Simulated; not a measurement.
GaBSi2H3F: results and run times by method

GaBSi2H3F has 8 atoms, and is taken here as neutral and with spin multiplicity 1. A run at the CCSD(T)/def2-SVP level (111 basis functions) took 6.6 s, on 2 threads of an Intel Xeon 6975P-C (Granite Rapids). Every run below took under ten seconds.

Neighbour distances include: Ga–Si 2.37 Å, Ga–F 1.77 Å, B–Si 1.94 Å, Si–H 1.52 Å. Single points, computed with an electronic-structure code. Each one ran with 2 threads of an Intel Xeon 6975P-C (Granite Rapids).

Method   Basis                       Energy (hartree)  Correlation energy (hartree)  Wall time  Notes
MP2      def2-TZVPP (236 functions)  −2627.82640       −0.80419                      5.4 s      21 frozen orbitals
CCSD(T)  def2-SVP (111 functions)    −2627.13973       −0.72077                      6.6 s      21 frozen orbitals

No cost ratio is given, since the runs differ in settings.

Another geometry was used too. Neighbour distances include: Ga–Si 2.76 Å, Ga–F 1.91 Å, B–Si 1.91 Å, Si–H 1.49 to 1.50 Å. Single point, run with an electronic-structure code. Settings: def2-SVP (111 functions); no search from other starts. r²SCAN-D4 took 1.6 s on 2 threads of an Intel Xeon 6975P-C (Granite Rapids). Result: energy −2629.61479 hartree, HOMO–LUMO gap 1.84 eV.

The CCSD(T)/def2-SVP run was launched with:
    dft run input.yaml --threads 2 --pin off --max-ram 4350MiB --events-out events.jsonl --progress --plain --runs-dir runs

Each time is the wall time of a single run on a host shared with other jobs, which makes it rough. The program was a development build of December 2026, and later builds may differ in speed. Unless noted, its times include a search for a lower state from other starts. The results hold for the settings shown, and need not be converged.
